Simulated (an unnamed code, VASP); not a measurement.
# The cost of calculations on Si24Cl2

The system is a slab of composition Si24Cl2. A run at the HSE06 level (26 atoms, 4×4×1 k mesh) needed 25 s in the unnamed code, on one NVIDIA GB300 GPU and 8 threads of an Arm Neoverse V2.

Cell: 26 atoms, edges of 3.842, 3.842 and 50.787 Å, angles of 90°, 90° and 120°. Single points with forces, populations and analysis of states, run with the unnamed code. Settings: a 4×4×1 k mesh; no spin polarisation. Hardware for each run: one NVIDIA GB300 GPU and 8 threads of an Arm Neoverse V2.

| Method | Basis | Gap (eV) | Largest force (eV/Å) | Wall time |
| --- | --- | --- | --- | --- |
| r²SCAN | PAW, 500 eV | 0.92 | 0.047 | 3.9 s |
| HSE06 | PAW, 420 eV | 1.33 | 0.122 | 25 s |

No cost ratio is given, since the runs differ in settings.

The cell is the same as above. Single point with forces and stress, computed with VASP 6.6.1. Settings: plane waves to 520 eV with PAW (Cl, Si); a 6×6×1 k mesh; no spin polarisation. PBEsol result: gap 0.60 eV, largest force 0.032 eV/Å.

The HSE06 run was launched with `dft run in.yaml --threads 8 --pin off --max-ram 118750MiB --runs-dir r --events-out ev --progress --plain --backend cuda --devices 0,`.

Each time is the wall time of a single run on a shared host, where other jobs can slow it. Other jobs may have used the GPU too. The unnamed code was a development build of December 2026, and later builds may differ in speed. Gaps lie between the cell's highest filled and lowest empty level on the k mesh. Results belong to these settings; their convergence is not shown here.
